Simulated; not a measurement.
# Timings for Cd7Se6Br2: PBE, RPA@PBE and more

Cd7Se6Br2 has 15 atoms, and is taken here as neutral and with spin multiplicity 1. A run at the RPA@PBE/def2-SVP level (473 basis functions) took 9.5 s, on one NVIDIA H100 GPU and 2 threads of an AMD EPYC 7R13 (Zen 3), building on an earlier run.

Neighbour distances: Cd–Cd 2.72 to 3.59 Å, Cd–Br 2.47 to 2.76 Å, Cd–Se 2.51 to 2.96 Å, Se–Se 2.39 to 2.40 Å. Single points, computed with an electronic-structure code. Settings: def2-SVP (473 functions); no search from other starts; core potential; started from an earlier run. Hardware for each run: one NVIDIA H100 GPU and 2 threads of an AMD EPYC 7R13 (Zen 3).

| Method | Energy (hartree) | Correlation energy (hartree) | HOMO–LUMO gap (eV) | Dipole (D) | Wall time | Notes |
| --- | --- | --- | --- | --- | --- | --- |
| BLYP-D4 | −20729.97094 | – | 1.29 | – | 3.8 s | density fitting |
| PBE-D4 | −20727.07136 | – | 1.32 | 4.79 | 5.5 s | density fitting; also forces |
| r²SCAN-D4 | −20730.31396 | – | 1.51 | – | 4.9 s | density fitting |
| PBE0-D4 | −20727.63577 | – | 2.60 | – | 7.0 s | density fitting |
| MP2 | −20714.33959 | −4.52209 | – | – | 8.0 s | 72 frozen orbitals |
| RPA@PBE | −20715.64487 | −6.11506 | – | – | 9.5 s | 72 frozen orbitals |

No ratio to PBE-D4 is drawn for the higher levels, since the runs differ in settings.

The RPA@PBE run was launched with `dft run in.yaml --threads 2 --pin off --events-out ev --progress --plain --max-ram 31744MiB --backend cuda --devices 0, --max-vram 18GiB`.

Times are wall-clock times, each measured once on a host shared with other jobs, which makes it rough. Other jobs may have used the GPU too. The program was a development build of December 2026, and later builds may differ in speed. The results hold for the settings shown, and need not be converged.
